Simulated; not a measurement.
Timings for Si51H52: PBE and PBE0

Si51H52 has 103 atoms, and is taken here with a charge of +1 and with spin multiplicity 2. A run at the PBE0-D4/def2-SVP level (1178 basis functions) finished in 83 s, on one NVIDIA H100 GPU and 11 threads of an AMD EPYC 7R13 (Zen 3).

Neighbour distances: Si–Si 2.35 to 2.36 Å, Si–H 1.50 Å. Single points, computed with an electronic-structure code. Settings: def2-SVP (1178 functions); unrestricted; no search from other starts; density fitting. Each run used one NVIDIA H100 GPU and 11 threads of an AMD EPYC 7R13 (Zen 3).

Method   Energy (hartree)  Wall time  Notes
PBE-D4   −14784.23974      33 s       started from an earlier run
PBE0-D4  −14785.71438      83 s

No cost ratio is given, since the runs differ in settings.

The PBE0-D4 run was launched with:
    dft run in.yaml --threads 11 --pin off --events-out ev --progress --plain --max-ram 174080MiB --backend cuda --devices 0, --max-vram 75GiB

Times are wall-clock times, each measured once on a host shared with other jobs, which makes it rough. The program was a development build of December 2026, and later builds may differ in speed. The results hold for the settings shown, and need not be converged.
